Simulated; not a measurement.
# How long does CCSD(T) take for CH4AlS?

CH4AlS has 7 atoms, and is taken here with a charge of +1 and with spin multiplicity 1. A run at the CCSD(T)/def2-TZVPP level (171 basis functions) needed 17 s, on 2 threads of an Arm Neoverse V2.

Neighbour distances: Al–S 2.39 Å, C–S 1.62 Å, Al–H 1.56 Å, C–H 1.09 Å. Single points, run with an electronic-structure code. Settings: def2-TZVPP (171 functions). Hardware for each run: 2 threads of an Arm Neoverse V2.

| Method | Energy (hartree) | Correlation energy (hartree) | HOMO–LUMO gap (eV) | Wall time | Notes |
| --- | --- | --- | --- | --- | --- |
| PBE-D4 | −680.50333 | – | – | 1.6 s |  |
| r²SCAN-D4 | −680.78392 | – | – | 3.4 s |  |
| B3LYP-D4 | −680.91955 | – | – | 2.1 s |  |
| PBE0-D4 | −680.56242 | – | 5.12 | 2.2 s |  |
| ωB97M-V | −680.80189 | – | – | 7.0 s |  |
| CCSD(T) | −679.87009 | −0.45851 | – | 17 s | 11 frozen orbitals |

On like hardware and at like settings, r²SCAN-D4 took about 2.2 times as long as PBE-D4, ωB97M-V about 4.5 times and CCSD(T) about 11 times.

The CCSD(T) run was launched with `dft run in.yaml --threads 2 --pin off --events-out ev --progress --plain --max-ram 4352MiB`.

Times are wall-clock times, each measured once on a host shared with other jobs, which makes it rough. The times of the program are those of a development build of December 2026. Unless noted, its times include a search for a lower state from other starts. The results hold for the settings shown, and need not be converged.
